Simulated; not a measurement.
# The cost of calculations on SrZr2SnO6

The system is a crystal of composition SrZr2SnO6. A run at the r²SCAN level (10 atoms, 6×6×6 k mesh) finished in 1.8 min, on 2 threads of an Arm Neoverse N1. Every run below took under five minutes.

Cell: 10 atoms, space group Cmmm, edges of 5.818, 5.818 and 4.233 Å, angles of 90°, 90° and 90.9°, 14.33 Å³ per atom. Single points with forces and stress, computed with an electronic-structure code. Settings: no spin polarisation.
- PBE (plane waves to 420 eV with PAW; 4×4×4 mesh): 9.6 s on 1 thread of an Arm Neoverse V2; gap 2.37 eV, pressure −2.1 GPa, largest force 0.230 eV/Å
- r²SCAN (plane waves to 500 eV with PAW; 6×6×6 mesh; also Bader charges and fields on a grid): 1.8 min on 2 threads of an Arm Neoverse N1; gap 2.64 eV, pressure −5.1 GPa, largest force 0.238 eV/Å

No cost ratio is given, since the runs differ in hardware and settings.

The r²SCAN run was launched with `dft run input.yaml --threads 2 --pin off --max-ram 4096MiB --backend cpu --events-out ev --progress --plain --runs-dir out`.

Times are wall-clock times, each measured once on a shared host, where other jobs can slow it. The program was a development build of December 2026, and later builds may differ in speed. Gaps are read on the k mesh, which can miss the band edges. The results hold for the settings shown, and need not be converged.
